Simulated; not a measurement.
# CH3AlFO at 7 levels of theory: results, times and hardware

CH3AlFO has 7 atoms, and is taken here as neutral and with spin multiplicity 2. A run at the CCSD(T)/def2-SVP level (75 basis functions) took 6.0 s, on 1 thread of an AMD EPYC 9R45 (Zen 5). Every run below took under ten seconds.

Neighbour distances: Al–F 1.67 Å, Al–O 1.69 Å, C–O 1.39 Å, C–H 1.10 to 1.11 Å. Single points, run with an electronic-structure code. Settings: def2-SVP (75 functions); unrestricted. Each run used 1 thread of an AMD EPYC 9R45 (Zen 5).

| Method | Energy (hartree) | Correlation energy (hartree) | Wall time | Notes |
| --- | --- | --- | --- | --- |
| PBE | −456.86287 | – | 1.1 s |  |
| r²SCAN | −457.10144 | – | 2.3 s |  |
| HF | −455.67171 | – | 0.50 s |  |
| B3LYP | −457.25242 | – | 1.4 s |  |
| ωB97M-V | −457.13962 | – | 6.3 s |  |
| MP2 | −456.22669 | −0.55498 | 0.50 s | 8 frozen orbitals |
| CCSD(T) | −456.26243 | −0.59071 | 6.0 s | 8 frozen orbitals |

No ratio to PBE is drawn for the higher levels, because of different settings or searches for a lower state. MP2 gives 94 % of the correlation energy of CCSD(T).

The CCSD(T) run was launched with `dft run run.yaml --threads 1 --pin off --max-ram 3480MiB --events-out events.jsonl --progress --plain --runs-dir runs`.

Each time is the wall time of a single run on a host shared with other jobs, which makes it rough. The times of the program are those of a development build of December 2026. Unless noted, its times include a search for a lower state from other starts. Results belong to these settings; their convergence is not shown here.
